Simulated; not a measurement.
# Timings for Ni3H: PBE, PBE0 and more

Ni3H has 4 atoms, and is taken here with a charge of +1 and with spin multiplicity 3, which need not be its ground state. A run at the PBE0-D4/def2-TZVP level (141 basis functions) finished in 53 s, on 4 threads of an Arm Neoverse V1. Every run below took under five minutes.

Neighbour distances: Ni–Ni 2.17 to 2.44 Å, Ni–H 1.51 Å. Single points, run with an electronic-structure code. Settings: def2-TZVP (141 functions); unrestricted; no search from other starts. Each one ran with 4 threads of an Arm Neoverse V1.

| Method | Energy (hartree) | Wall time | Notes |
| --- | --- | --- | --- |
| PBE-D4 | −4524.62669 | 33 s | started from an earlier run |
| r²SCAN-D4 | −4525.26397 | 76 s | started from an earlier run |
| PBE0-D4 | −4524.56068 | 53 s |  |

No ratio to PBE-D4 is drawn for r²SCAN-D4 or PBE0-D4, because of different settings or a start from an earlier run. ⟨S²⟩ of the unrestricted determinant reaches 2.96, against 2.00 for a pure spin state.

The PBE0-D4 run was launched with `dft run in.yaml --threads 4 --pin off --events-out ev --progress --plain --max-ram 3916MiB`.

Times are wall-clock times, each measured once on a shared host, where other jobs can slow it. The program was a development build of December 2026, and later builds may differ in speed. The results hold for the settings shown, and need not be converged.
